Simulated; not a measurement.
# The cost of calculations on C3H9InTe

C3H9InTe has 14 atoms, and is taken here with a charge of +1 and with spin multiplicity 2. A run at the CCSD(T)/def2-SVP level (139 basis functions) finished in 6.5 s, on one NVIDIA H100 GPU and 2 threads of an AMD EPYC 7R13 (Zen 3), building on an earlier run.

Neighbour distances: In–Te 2.74 Å, C–Te 2.20 Å, In–C 2.18 to 2.19 Å, C–H 1.10 to 1.11 Å. Single points, run with an electronic-structure code. Settings: unrestricted; no search from other starts; core potential.

| Method | Basis | Energy (hartree) | Correlation energy (hartree) | Wall time | Hardware | Notes |
| --- | --- | --- | --- | --- | --- | --- |
| PBE-D4 | def2-TZVP (247 functions) | −577.51503 | – | 11 s | 2 threads, AMD EPYC 7R13 (Zen 3) | started from an earlier run |
| B3LYP-D4 | def2-TZVP (247 functions) | −577.86601 | – | 20 s | 2 threads, AMD EPYC 7R13 (Zen 3) | started from an earlier run |
| PBE0-D4 | def2-TZVP (247 functions) | −577.55244 | – | 17 s | 2 threads, AMD EPYC 7R13 (Zen 3) |  |
| CCSD(T) | def2-SVP (139 functions) | −575.43486 | −0.71273 | 6.5 s | 1 × NVIDIA H100 + 2 threads, AMD EPYC 7R13 (Zen 3) | 11 frozen orbitals; started from an earlier run |

No ratio to PBE-D4/def2-TZVP is drawn for B3LYP-D4/def2-TZVP, PBE0-D4/def2-TZVP or CCSD(T)/def2-SVP, because of different hardware or settings or a start from an earlier run.

The CCSD(T)/def2-SVP run was launched with `dft run in.yaml --threads 2 --pin off --events-out ev --progress --plain --max-ram 32768MiB --backend cuda --devices 0, --max-vram 18GiB`.

Times are wall-clock times, each measured once on a shared host, where other jobs can slow it. Other jobs may have used the GPU too. The program was a development build of December 2026, and later builds may differ in speed. Results belong to these settings; their convergence is not shown here.
